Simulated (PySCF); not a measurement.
# C2H5NRbS at 2 levels of theory: results, times and hardware

C2H5NRbS has 10 atoms, and is taken here with a charge of +1 and with spin multiplicity 1. A run at the PBE0-D3(BJ)/def2-TZVP level (193 basis functions) needed 7.3 s in PySCF, on 1 thread of an AMD EPYC 7B13 (Zen 3). Every run below took under a minute.

Neighbour distances include: Rb–S 3.09 Å, C–S 1.67 Å, C–N 1.32 Å, C–C 1.50 Å. Single points, computed with PySCF 2.14.0 (with in-house routines). Settings: def2-TZVP (193 functions); density fitting; core potential. Each one ran with 1 thread of an AMD EPYC 7B13 (Zen 3).

| Method | Energy (hartree) | HOMO–LUMO gap (eV) | Wall time |
| --- | --- | --- | --- |
| BLYP-D3(BJ) | −556.12039 | 3.29 | 22 s |
| PBE0-D3(BJ) | −555.90171 | 5.41 | 7.3 s |

On like hardware and at like settings, PBE0-D3(BJ) took about 0.33 times as long as BLYP-D3(BJ). A ratio under one can come from fewer iterations or a quieter host.

Each time is the wall time of a single run on a host shared with other jobs, which makes it rough. Results belong to these settings; their convergence is not shown here.
